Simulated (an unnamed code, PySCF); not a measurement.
# Timings for C3H8O2SSi2: r²SCAN and more

C3H8O2SSi2 (SMILES COC1=CO[SiH2][SiH2]S1) has 16 atoms, and is taken here as neutral and with spin multiplicity 1. An NMR calculation at the PBE0/pcSseg-1 level (197 basis functions) finished in PySCF, on 1 thread of an Arm Neoverse N1.

Neighbour distances include: Si–S 2.18 Å, Si–Si 2.30 Å, C–S 1.78 Å, Si–O 1.63 Å. Single points, run with the unnamed code. Each run used 4 threads of an Arm Neoverse V2.
- r²SCAN-D4 (def2-SVP, 164 functions; no search from other starts): 2.6 s; energy −1246.02937 hartree
- HF (STO-3G, 60 functions): 0.26 s; energy −1228.96497 hartree

No ratio is drawn from the two times, since the runs differ in settings.

Neighbour distances include: Si–S 2.18 Å, Si–Si 2.30 Å, C–S 1.78 Å, Si–O 1.63 Å. NMR calculation with field gradients and a triplet excitation, run with PySCF 2.14.0 (with in-house routines). Settings: pcSseg-1 (197 functions); density fitting; PBE0. Result: mean C shielding 74.1 ppm, mean H shielding 26.85 ppm, HOMO–LUMO gap 4.86 eV.

The r²SCAN-D4/def2-SVP run was launched with `dft run input.yaml --threads 4 --pin off --max-ram 7830MiB --events-out events.jsonl --progress --plain --runs-dir runs`.

Each time is the wall time of a single run on a shared host, where other jobs can slow it. The times of the unnamed code are those of a development build of December 2026. Unless noted, its times include a search for a lower state from other starts. Results belong to these settings; their convergence is not shown here.
